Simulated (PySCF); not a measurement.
# What B97-D and PBE0 cost for C4H11B2F

C4H11B2F (SMILES CC(C)BCBF) has 18 atoms, and is taken here as neutral and with spin multiplicity 1. An NMR calculation at the PBE0/pcSseg-1 level (174 basis functions) needed 26 s in PySCF, on 1 thread of an Arm Neoverse V2. Every run below took under a minute.

Neighbour distances include: B–F 1.32 Å, C–C 1.53 to 1.54 Å, B–C 1.57 to 1.59 Å, C–H 1.09 to 1.10 Å. NMR calculations, computed with PySCF 2.14.0 (with in-house routines). Settings: density fitting. Each run used 1 thread of an Arm Neoverse V2.

| Method | Basis | Mean C shielding (ppm) | Mean H shielding (ppm) | HOMO–LUMO gap (eV) | Wall time | Notes |
| --- | --- | --- | --- | --- | --- | --- |
| B97-D | 6-311G** (192 functions) | 155.3 | 29.75 | 4.66 | 36 s | also field gradients and a triplet excitation |
| revPBE | pcSseg-1 (174 functions) | 151.6 | 29.24 | 4.51 | 16 s | continuum solvent, chloroform |
| PBE0 | pcSseg-1 (174 functions) | 157.1 | 29.29 | 6.74 | 26 s | also field gradients and fields on a grid |

No ratio to B97-D/6-311G** is drawn for PBE0/pcSseg-1, since the runs differ in settings.

Times are wall-clock times, each measured once on a host shared with other jobs, which makes it rough. Results belong to these settings; their convergence is not shown here.
